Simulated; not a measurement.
# Timings for GaSiNH3OF: r²SCAN, CCSD(T) and more

GaSiNH3OF has 8 atoms, and is taken here as neutral and with spin multiplicity 1. A run at the CCSD(T)/def2-SVP level (107 basis functions) took 5.7 s, on 2 threads of an Intel Xeon 6975P-C (Granite Rapids). Every run below took under ten seconds.

Neighbour distances include: Ga–O 1.84 Å, Si–F 1.62 Å, Si–O 1.63 Å, Si–N 1.71 Å. Single points, run with an electronic-structure code. Each run used 2 threads of an Intel Xeon 6975P-C (Granite Rapids).
- PBE0 (def2-TZVPD, 241 functions; also forces): 5.7 s; energy −2445.67179 hartree, HOMO–LUMO gap 6.20 eV, dipole 1.48 D
- MP2 (def2-TZVPP, 225 functions; 17 frozen orbitals): 3.3 s; energy −2444.02488 hartree, correlation energy −1.01337 hartree
- CCSD(T) (def2-SVP, 107 functions; 17 frozen orbitals): 5.7 s; energy −2443.21269 hartree, correlation energy −0.85854 hartree

No ratio to PBE0/def2-TZVPD is drawn for MP2/def2-TZVPP or CCSD(T)/def2-SVP, since the runs differ in settings.

Another geometry was used too. Neighbour distances include: Ga–O 1.80 Å, Si–F 1.62 Å, Si–O 1.61 Å, Si–N 1.72 Å. Single point, computed with an electronic-structure code. Settings: def2-SVP (107 functions); no search from other starts. r²SCAN-D4 took 1.0 s on 2 threads of an Intel Xeon 6975P-C (Granite Rapids). Result: energy −2445.49392 hartree, HOMO–LUMO gap 4.49 eV.

The CCSD(T)/def2-SVP run was launched with `dft run input.yaml --threads 2 --pin off --max-ram 4350MiB --events-out events.jsonl --progress --plain --runs-dir runs`.

Times are wall-clock times, each measured once on a host shared with other jobs, which makes it rough. The times of the program are those of a development build of December 2026. Unless noted, its times include a search for a lower state from other starts. Results belong to these settings; their convergence is not shown here.
